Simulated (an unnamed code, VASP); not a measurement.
# ZrHgS3 at 2 levels of theory: results, times and hardware

The system is a periodic cell of composition ZrHgS3. A relaxation of cell and atoms at the r²SCAN+rVV10 level (10 atoms, 4×4×4 k mesh) needed 53 s in the unnamed code, on 4 threads of an Arm Neoverse V1.

Starting cell: 10 atoms, edges of 7.003 Å, angles of 56.1°, 22.10 Å³ per atom. Relaxation of cell and atoms, computed with the unnamed code. Settings: plane waves to 500 eV with PAW; a 4×4×4 k mesh; no spin polarisation. r²SCAN+rVV10 took 53 s on 4 threads of an Arm Neoverse V1. Result: relaxed volume 22.46 Å³/atom, gap 0.99 eV.

The cell is the same as at the start above. Single point with forces, stress and fields on a grid, run with VASP 6.6.1. Settings: plane waves to 500 eV with PAW (Hg, S, Zr_sv); a 4×4×4 k mesh; no spin polarisation; PBEsol. Result: gap 0.64 eV, pressure 0.2 GPa, largest force 0.044 eV/Å.

The r²SCAN+rVV10 run was launched with `dft run input.yaml --threads 4 --pin off --max-ram 4608MiB --backend cpu --events-out ev --progress --plain --runs-dir out`.

Times are wall-clock times, each measured once on a host shared with other jobs, which makes it rough. The times of the unnamed code are those of a development build of December 2026. Gaps are read on the k mesh, which can miss the band edges. Results belong to these settings; their convergence is not shown here.
